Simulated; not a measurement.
# C4H5NSSe at 2 levels of theory: results, times and hardware

C4H5NSSe (SMILES SCc1cn[se]c1) has 12 atoms, and is taken here as neutral and with spin multiplicity 1. A run at the r²SCAN-D4/def2-SVP level (145 basis functions) finished in 2.6 s, on 4 threads of an Arm Neoverse V1. Every run below took under ten seconds.

Neighbour distances include: N–Se 1.78 Å, C–Se 1.84 Å, C–S 1.84 Å, C–N 1.30 Å. Single points, computed with an electronic-structure code. Hardware for each run: 4 threads of an Arm Neoverse V1.

| Method | Basis | Energy (hartree) | Wall time | Notes |
| --- | --- | --- | --- | --- |
| r²SCAN-D4 | def2-SVP (145 functions) | −3009.17943 | 2.6 s | no search from other starts |
| HF | STO-3G (57 functions) | −2972.96091 | 0.34 s |  |

No ratio is drawn from the two times, since the runs differ in settings.

The r²SCAN-D4/def2-SVP run was launched with `dft run input.yaml --threads 4 --pin off --max-ram 7830MiB --events-out events.jsonl --progress --plain --runs-dir runs`.

Times are wall-clock times, each measured once on a host shared with other jobs, which makes it rough. The times of the program are those of a development build of December 2026. Unless noted, its times include a search for a lower state from other starts. Results belong to these settings; their convergence is not shown here.
